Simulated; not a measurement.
# The cost of calculations on GeH6Se

GeH6Se (SMILES [GeH4].[SeH2]) has 8 atoms, and is taken here as neutral and with spin multiplicity 1. A run at the CCSD(T)/def2-TZVPPD level (213 basis functions) finished in 64 s, on 4 threads of an Intel Xeon Platinum 8259CL (Cascade Lake).

Neighbour distances: Se–H 1.47 Å, Ge–H 1.53 to 1.54 Å. No bond of normal length joins GeH4 and H2Se, which come within 3.42 Å. Single points, run with an electronic-structure code. Each run used 4 threads of an Intel Xeon Platinum 8259CL (Cascade Lake).

| Method | Basis | Energy (hartree) | Correlation energy (hartree) | HOMO–LUMO gap (eV) | Wall time | Notes |
| --- | --- | --- | --- | --- | --- | --- |
| BLYP-D4 | def2-TZVPPD (213 functions) | −4482.22310 | – | – | 1.8 s |  |
| PBE-D4 | def2-TZVPPD (213 functions) | −4481.44804 | – | – | 1.4 s |  |
| B97M-V | def2-TZVPPD (213 functions) | −4481.31787 | – | – | 6.0 s |  |
| r²SCAN-D4 | def2-TZVPPD (213 functions) | −4482.11379 | – | – | 2.5 s |  |
| HF | STO-3G (42 functions) | −4428.76499 | – | – | 0.20 s |  |
| HSE06-D4 | def2-TZVPPD (213 functions) | −4481.58938 | – | – | 2.6 s |  |
| PBE0-D4 | def2-TZVPPD (213 functions) | −4481.58727 | – | 6.88 | 2.3 s |  |
| ωB97M-V | def2-TZVPPD (213 functions) | −4481.85996 | – | – | 6.5 s |  |
| B2PLYP | def2-TZVPPD (213 functions) | −4481.38275 | – | – | 4.2 s | 18 frozen orbitals |
| MP2 | def2-QZVPPD (391 functions) | −4479.91129 | −1.13844 | – | 16 s | 18 frozen orbitals |
| CCSD(T) | def2-TZVPPD (213 functions) | −4479.30854 | −0.62513 | – | 64 s | 18 frozen orbitals |

On like hardware and at like settings, ωB97M-V/def2-TZVPPD took about 4.7 times as long as PBE-D4/def2-TZVPPD, B2PLYP/def2-TZVPPD about 3.0 times and CCSD(T)/def2-TZVPPD about 46 times. No ratio to PBE-D4/def2-TZVPPD is drawn for MP2/def2-QZVPPD, since the runs differ in settings.

The CCSD(T)/def2-TZVPPD run was launched with `dft run in.yaml --threads 4 --pin off --events-out ev --progress --plain --max-ram 9574MiB`.

Times are wall-clock times, each measured once on a host shared with other jobs, which makes it rough. The program was a development build of December 2026, and later builds may differ in speed. Unless noted, its times include a search for a lower state from other starts. The results hold for the settings shown, and need not be converged.
